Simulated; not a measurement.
The cost of calculations on Mg31BiO32

The system is a supercell of composition Mg31BiO32 with a charge of +1 per cell. A run at the HSE06 level (64 atoms, 1×1×1 shifted k mesh) needed 11 s, on one NVIDIA GB200 GPU and 8 threads of an Arm Neoverse V2.

Cell: 64 atoms, edges of 8.429 Å, angles of 90°, 9.36 Å³ per atom. Single point with forces, populations and analysis of states, computed with an electronic-structure code. Settings: plane waves to 420 eV with PAW; a 1×1×1 shifted k mesh; no spin polarisation; symmetry off. HSE06 took 11 s on one NVIDIA GB200 GPU and 8 threads of an Arm Neoverse V2. Result: gap 5.50 eV, largest force 0.117 eV/Å.

Starting cell: 64 atoms, edges of 8.429 Å, angles of 90°, 9.36 Å³ per atom. Its atoms' positions may differ from those above. Relaxation of the atoms, computed with an electronic-structure code. Further output: populations. Settings: plane waves to 420 eV with PAW; a 1×1×1 shifted k mesh; no spin polarisation; symmetry off. PBEsol took 4.0 s on one NVIDIA GB200 GPU and 8 threads of an Arm Neoverse V2. Result: gap 4.19 eV.

The HSE06 run was launched with:
    dft run in.yaml --threads 8 --pin off --max-ram 118750MiB --runs-dir r --events-out ev --progress --plain --backend cuda --devices 0, --max-vram 170GiB

Each time is the wall time of a single run on a shared host, where other jobs can slow it. Other jobs may have used the GPU too. The times of the program are those of a development build of December 2026. Gaps lie between the cell's highest filled and lowest empty level on the k mesh. The 1×1×1 mesh is coarse, and a denser one would cost more. Results belong to these settings; their convergence is not shown here.
